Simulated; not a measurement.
AlBSiH5: results and run times by method

AlBSiH5 has 8 atoms, and is taken here as neutral and with spin multiplicity 2. A run at the B3LYP-D4/def2-TZVPP level (185 basis functions) finished in 6.0 s, on 2 threads of an Arm Neoverse V1. Every run below took under a minute.

Neighbour distances include: Al–Si 2.52 Å, B–Si 1.84 Å, Al–B 2.08 Å, Si–H 1.49 to 1.53 Å. No bond of normal length joins AlBSiH3 and H2, which come within 3.20 Å. Single points, computed with an electronic-structure code. Settings: def2-TZVPP (185 functions); unrestricted. Each run used 2 threads of an Arm Neoverse V1.

Method     Energy (hartree)  Wall time
PBE-D4     −559.34683        4.6 s
r²SCAN-D4  −559.60212        11 s
B3LYP-D4   −559.73482        6.0 s
PBE0-D4    −559.40095        6.5 s
ωB97M-V    −559.59885        19 s

No ratio to PBE-D4 is drawn for the higher levels, because of searches for a lower state.

The B3LYP-D4 run was launched with:
    dft run in.yaml --threads 2 --pin off --events-out ev --progress --plain --max-ram 4352MiB

Each time is the wall time of a single run on a shared host, where other jobs can slow it. The program was a development build of December 2026, and later builds may differ in speed. Unless noted, its times include a search for a lower state from other starts. Results belong to these settings; their convergence is not shown here.
